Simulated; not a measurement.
# What PBE and CCSD(T) cost for CH4FGeOS

CH4FGeOS (SMILES C[O][Ge]([F])[SH]) has 9 atoms, and is taken here as neutral and with spin multiplicity 2. A run at the CCSD(T)/def2-TZVPP level (239 basis functions) needed 20 s, on one NVIDIA H100 GPU and 2 threads of an AMD EPYC 7R13 (Zen 3). Every run below took under a minute.

Neighbour distances include: Ge–S 2.23 Å, Ge–F 1.75 Å, Ge–O 1.77 Å, C–O 1.42 Å. Single points, computed with an electronic-structure code. Settings: unrestricted.

| Method | Basis | Energy (hartree) | Correlation energy (hartree) | Dipole (D) | Wall time | Hardware | Notes |
| --- | --- | --- | --- | --- | --- | --- | --- |
| PBE-D4 | def2-TZVPP (239 functions) | −2690.22817 | – | 1.11 | 5.5 s | 2 threads, AMD EPYC 7R13 (Zen 3) | also forces |
| r²SCAN-D4 | def2-TZVPP (239 functions) | −2690.79904 | – | 1.18 | 12 s | 2 threads, AMD EPYC 7R13 (Zen 3) | also forces |
| B3LYP-D4 | def2-TZVPP (239 functions) | −2691.00991 | – | 1.23 | 10 s | 2 threads, AMD EPYC 7R13 (Zen 3) | also forces |
| PBE0-D4 | def2-TZVPP (239 functions) | −2690.31209 | – | – | 8.5 s | 2 threads, AMD EPYC 7R13 (Zen 3) |  |
| ωB97M-V | def2-TZVPP (239 functions) | −2690.72488 | – | 1.32 | 26 s | 2 threads, AMD EPYC 7R13 (Zen 3) | also forces |
| B2PLYP | def2-TZVPP (239 functions) | −2690.29969 | – | – | 14 s | 2 threads, AMD EPYC 7R13 (Zen 3) | 17 frozen orbitals |
| MP2 | def2-QZVPP (450 functions) | −2689.02136 | −1.39746 | – | 6.5 s | 1 × NVIDIA H100 + 2 threads, AMD EPYC 7R13 (Zen 3) | 17 frozen orbitals |
| CCSD(T) | def2-TZVPP (239 functions) | −2688.69501 | −1.13502 | – | 20 s | 1 × NVIDIA H100 + 2 threads, AMD EPYC 7R13 (Zen 3) | 17 frozen orbitals |

No ratio to PBE-D4/def2-TZVPP is drawn for the higher levels, because of different hardware or settings or searches for a lower state.

Neighbour distances at the start include: Ge–S 2.36 Å, Ge–F 1.87 Å, Ge–O 1.80 Å, C–O 1.40 Å. Geometry optimisation, computed with an electronic-structure code. Settings: def2-TZVP (202 functions); unrestricted. PBE0-D4 took 37 s on one NVIDIA H100 GPU and 2 threads of an AMD EPYC 7R13 (Zen 3). Result: energy −2690.31035 hartree, dipole 1.26 D.

The CCSD(T)/def2-TZVPP run was launched with `dft run in.yaml --threads 2 --pin off --events-out ev --progress --plain --max-ram 20480MiB --backend cuda --devices 0, --max-vram 18GiB`.

Each time is the wall time of a single run on a shared host, where other jobs can slow it. Other jobs may have used the GPU too. The times of the program are those of a development build of December 2026. Unless noted, its times include a search for a lower state from other starts. The results hold for the settings shown, and need not be converged.
